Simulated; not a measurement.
# The cost of calculations on C3H8GeO2

C3H8GeO2 (SMILES OC1CO[CH]1[GeH3]) has 14 atoms, and is taken here as neutral and with spin multiplicity 1. A run at the CCSD(T)/def2-SVP level (142 basis functions) finished in 19 s, on 2 threads of an Intel Xeon 6975P-C (Granite Rapids).

Neighbour distances include: Ge–C 1.98 Å, C–O 1.40 to 1.45 Å, C–C 1.54 to 1.55 Å, Ge–H 1.53 to 1.54 Å. Single points, computed with an electronic-structure code. Each one ran with 2 threads of an Intel Xeon 6975P-C (Granite Rapids).

| Method | Basis | Energy (hartree) | Correlation energy (hartree) | Wall time | Notes |
| --- | --- | --- | --- | --- | --- |
| MP2 | def2-TZVPP (315 functions) | −2344.63256 | −1.24045 | 9.3 s | 14 frozen orbitals |
| CCSD(T) | def2-SVP (142 functions) | −2343.90859 | −1.09433 | 19 s | 14 frozen orbitals |

No ratio is drawn from the two times, since the runs differ in settings.

Another geometry was used too. Neighbour distances include: Ge–C 1.97 Å, C–O 1.39 to 1.44 Å, C–C 1.53 to 1.54 Å, Ge–H 1.49 to 1.50 Å. Single point, computed with an electronic-structure code. Settings: def2-SVP (142 functions); no search from other starts. r²SCAN-D4 took 1.4 s on 2 threads of an Intel Xeon 6975P-C (Granite Rapids). Result: energy −2345.89665 hartree, HOMO–LUMO gap 6.35 eV.

The CCSD(T)/def2-SVP run was launched with `dft run input.yaml --threads 2 --pin off --max-ram 5220MiB --events-out events.jsonl --progress --plain --runs-dir runs`.

Each time is the wall time of a single run on a host shared with other jobs, which makes it rough. The program was a development build of December 2026, and later builds may differ in speed. Unless noted, its times include a search for a lower state from other starts. The results hold for the settings shown, and need not be converged.
